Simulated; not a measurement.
# Timings for C2H3Si2: HF and r²SCAN

C2H3Si2 (SMILES C#C[SiH]=[SiH-]) has 7 atoms, and is taken here with a charge of −1 and with spin multiplicity 1. A run at the r²SCAN-D4/def2-SVPD level (112 basis functions) took 2.8 s, on 2 threads of an Intel Xeon at 2.5 GHz (Skylake/Cascade Lake). Every run below took under ten seconds.

Neighbour distances include: Si–Si 2.15 Å, Si–C 1.84 Å, C–C 1.21 Å, Si–H 1.51 to 1.52 Å. Single points, computed with an electronic-structure code. Each run used 2 threads of an Intel Xeon at 2.5 GHz (Skylake/Cascade Lake).

| Method | Basis | Energy (hartree) | HOMO–LUMO gap (eV) | Wall time | Notes |
| --- | --- | --- | --- | --- | --- |
| r²SCAN-D4 | def2-SVPD (112 functions) | −656.58577 | 2.56 | 2.8 s | no search from other starts |
| HF | STO-3G (31 functions) | −647.40886 | – | 0.35 s |  |

No cost ratio is given, since the runs differ in settings.

The r²SCAN-D4/def2-SVPD run was launched with `dft run input.yaml --threads 2 --pin off --max-ram 4350MiB --events-out events.jsonl --progress --plain --runs-dir runs`.

Times are wall-clock times, each measured once on a shared host, where other jobs can slow it. The times of the program are those of a development build of December 2026. Unless noted, its times include a search for a lower state from other starts. Results belong to these settings; their convergence is not shown here.
